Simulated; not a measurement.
# How long does CCSD(T) take for C2H6BrFSi?

C2H6BrFSi (SMILES FC[SiH2]CBr) has 11 atoms, and is taken here as neutral and with spin multiplicity 1. A run at the CCSD(T)/def2-TZVPP level (267 basis functions) took 9.0 s, on one NVIDIA H100 GPU and 2 threads of an AMD EPYC 7R13 (Zen 3). Every run below took under a minute.

Neighbour distances include: C–Br 1.95 Å, Si–C 1.88 to 1.89 Å, C–F 1.39 Å, Si–H 1.49 Å. Single points, computed with an electronic-structure code.

| Method | Basis | Energy (hartree) | Correlation energy (hartree) | HOMO–LUMO gap (eV) | Dipole (D) | Wall time | Hardware | Notes |
| --- | --- | --- | --- | --- | --- | --- | --- | --- |
| PBE-D4 | def2-TZVPP (267 functions) | −3042.65537 | – | 5.17 | 1.33 | 4.2 s | 2 threads, AMD EPYC 7R13 (Zen 3) | also forces |
| r²SCAN-D4 | def2-TZVPP (267 functions) | −3043.26096 | – | 5.72 | 1.46 | 7.5 s | 2 threads, AMD EPYC 7R13 (Zen 3) | also forces |
| B3LYP-D4 | def2-TZVPP (267 functions) | −3043.46227 | – | 6.92 | 1.50 | 9.0 s | 2 threads, AMD EPYC 7R13 (Zen 3) | also forces |
| PBE0-D4 | def2-TZVPP (267 functions) | −3042.78593 | – | 7.42 | – | 6.0 s | 2 threads, AMD EPYC 7R13 (Zen 3) |  |
| ωB97M-V | def2-TZVPP (267 functions) | −3043.15547 | – | 11.55 | 1.49 | 20 s | 2 threads, AMD EPYC 7R13 (Zen 3) | also forces |
| B2PLYP | def2-TZVPP (267 functions) | −3042.75814 | – | – | – | 11 s | 2 threads, AMD EPYC 7R13 (Zen 3) | 17 frozen orbitals |
| MP2 | def2-QZVPP (510 functions) | −3041.53056 | −1.36832 | – | – | 8.0 s | 1 × NVIDIA H100 + 2 threads, AMD EPYC 7R13 (Zen 3) | 17 frozen orbitals |
| CCSD(T) | def2-TZVPP (267 functions) | −3041.17107 | −1.07522 | – | – | 9.0 s | 1 × NVIDIA H100 + 2 threads, AMD EPYC 7R13 (Zen 3) | 17 frozen orbitals |

With matching settings and hardware, r²SCAN-D4/def2-TZVPP took about 1.8 times as long as PBE-D4/def2-TZVPP, and ωB97M-V/def2-TZVPP about 4.8 times. No ratio to PBE-D4/def2-TZVPP is drawn for some of the others, since the runs differ in hardware or settings.

Neighbour distances at the start include: C–Br 1.97 Å, Si–C 1.90 to 1.91 Å, C–F 1.40 Å, Si–H 1.50 to 1.51 Å. Geometry optimisation, run with an electronic-structure code. Settings: def2-TZVP (214 functions). PBE0-D4 took 15 s on one NVIDIA H100 GPU and 2 threads of an AMD EPYC 7R13 (Zen 3). Result: energy −3042.78403 hartree, dipole 1.49 D.

The CCSD(T)/def2-TZVPP run was launched with `dft run in.yaml --threads 2 --pin off --events-out ev --progress --plain --max-ram 32768MiB --backend cuda --devices 0, --max-vram 18GiB`.

Each time is the wall time of a single run on a shared host, where other jobs can slow it. Other jobs may have used the GPU too. The program was a development build of December 2026, and later builds may differ in speed. Unless noted, its times include a search for a lower state from other starts. Results belong to these settings; their convergence is not shown here.
